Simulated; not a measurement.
# CH4O2Sn at 8 levels of theory: results, times and hardware

CH4O2Sn has 8 atoms, and is taken here with a charge of +1 and with spin multiplicity 2. A run at the CCSD(T)/def2-TZVPP level (199 basis functions) took 14 s, on one NVIDIA H100 GPU and 2 threads of an AMD EPYC 7R13 (Zen 3).

Neighbour distances: Sn–O 1.98 Å, C–O 1.40 Å, O–H 0.96 Å, C–H 1.09 to 1.10 Å. Single points, computed with an electronic-structure code. Settings: unrestricted; core potential.

| Method | Basis | Energy (hartree) | Correlation energy (hartree) | Wall time | Hardware | Notes |
| --- | --- | --- | --- | --- | --- | --- |
| PBE-D4 | def2-TZVPP (199 functions) | −404.83924 | – | 24 s | 2 threads, AMD EPYC 7R13 (Zen 3) |  |
| r²SCAN-D4 | def2-TZVPP (199 functions) | −405.02440 | – | 31 s | 2 threads, AMD EPYC 7R13 (Zen 3) |  |
| B3LYP-D4 | def2-TZVPP (199 functions) | −405.12330 | – | 25 s | 2 threads, AMD EPYC 7R13 (Zen 3) |  |
| PBE0-D4 | def2-TZVPP (199 functions) | −404.83393 | – | 16 s | 2 threads, AMD EPYC 7R13 (Zen 3) |  |
| ωB97M-V | def2-TZVPP (199 functions) | −404.91356 | – | 45 s | 2 threads, AMD EPYC 7R13 (Zen 3) |  |
| B2PLYP | def2-TZVPP (199 functions) | −404.69184 | – | 44 s | 2 threads, AMD EPYC 7R13 (Zen 3) | 7 frozen orbitals |
| MP2 | def2-QZVPP (373 functions) | −404.25353 | −1.16597 | 71 s | 1 × NVIDIA H100 + 2 threads, AMD EPYC 7R13 (Zen 3) | 7 frozen orbitals |
| CCSD(T) | def2-TZVPP (199 functions) | −404.03418 | −0.95850 | 14 s | 1 × NVIDIA H100 + 2 threads, AMD EPYC 7R13 (Zen 3) | 7 frozen orbitals |

No ratio to PBE-D4/def2-TZVPP is drawn for the higher levels, because of different hardware or settings or searches for a lower state.

The CCSD(T)/def2-TZVPP run was launched with `dft run in.yaml --threads 2 --pin off --events-out ev --progress --plain --max-ram 32768MiB --backend cuda --devices 0, --max-vram 18GiB`.

Times are wall-clock times, each measured once on a shared host, where other jobs can slow it. Other jobs may have used the GPU too. The program was a development build of December 2026, and later builds may differ in speed. Unless noted, its times include a search for a lower state from other starts. Results belong to these settings; their convergence is not shown here.
